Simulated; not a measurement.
What wPBEh and PBE-QIDH cost for C3H4ClNO

C3H4ClNO has 10 atoms, and is taken here with a charge of +1 and with spin multiplicity 2. A run at the PBE-QIDH/aug-pcseg-2 level (372 basis functions) needed 77 s, on 4 threads of an Arm Neoverse V2. Every run below took under five minutes.

Neighbour distances include: C–Cl 1.70 Å, C–O 1.34 to 1.44 Å, C–N 1.26 to 1.46 Å, C–C 1.54 Å. Single points, computed with an electronic-structure code. Settings: unrestricted. Each run used 4 threads of an Arm Neoverse V2.

Method    Basis                        Energy (hartree)  Wall time  Notes
wPBEh     def2-mTZVP (134 functions)   −706.22122        6.0 s      also forces
ωB97M-V   6-31++G** (136 functions)    −706.40871        19 s       also forces
PBE-QIDH  aug-pcseg-2 (372 functions)  −706.06681        77 s       10 frozen orbitals

No ratio to wPBEh/def2-mTZVP is drawn for ωB97M-V/6-31++G** or PBE-QIDH/aug-pcseg-2, since the runs differ in settings.

The PBE-QIDH/aug-pcseg-2 run was launched with:
    dft run in.yaml --threads 4 --pin off --events-out ev --progress --plain --max-ram 10444MiB

Times are wall-clock times, each measured once on a host shared with other jobs, which makes it rough. The program was a development build of December 2026, and later builds may differ in speed. Unless noted, its times include a search for a lower state from other starts. The results hold for the settings shown, and need not be converged.
